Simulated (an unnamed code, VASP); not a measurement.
# Rb2ZnTe2 at 2 levels of theory: results, times and hardware

The system is a crystal of composition Rb2ZnTe2. A relaxation of cell and atoms at the r²SCAN+rVV10 level (5 atoms, 6×6×4 k mesh) took 5.6 min in the unnamed code, on 2 threads of an Intel Xeon at 2.5 GHz (Skylake/Cascade Lake).

Starting cell: 5 atoms, space group P-3m1, edges of 5.083, 5.083 and 7.976 Å, angles of 90°, 90° and 120°, 35.69 Å³ per atom. Relaxation of cell and atoms, run with the unnamed code. Settings: plane waves to 500 eV with PAW; a 6×6×4 k mesh; no spin polarisation. r²SCAN+rVV10 took 5.6 min on 2 threads of an Intel Xeon at 2.5 GHz (Skylake/Cascade Lake). Result: relaxed volume 35.84 Å³/atom, gap 0.20 eV.

Another cell: 10 atoms, space group P4_2/mcm, edges of 7.300, 10.140 and 7.309 Å, angles of 90°, 90° and 136.1°, 37.55 Å³ per atom. Single point with forces, stress and fields on a grid, run with VASP 6.6.1. Settings: plane waves to 500 eV with PAW (Rb_sv, Te, Zn); a 4×4×2 k mesh; no spin polarisation; PBEsol. Result: gap 1.77 eV, pressure 0.1 GPa, largest force 0.023 eV/Å.

The r²SCAN+rVV10 run was launched with `dft run input.yaml --threads 2 --pin off --max-ram 2211MiB --backend cpu --events-out ev --progress --plain --runs-dir out`.

Times are wall-clock times, each measured once on a host shared with other jobs, which makes it rough. The times of the unnamed code are those of a development build of December 2026. Gaps are read on the k mesh, which can miss the band edges. Results belong to these settings; their convergence is not shown here.
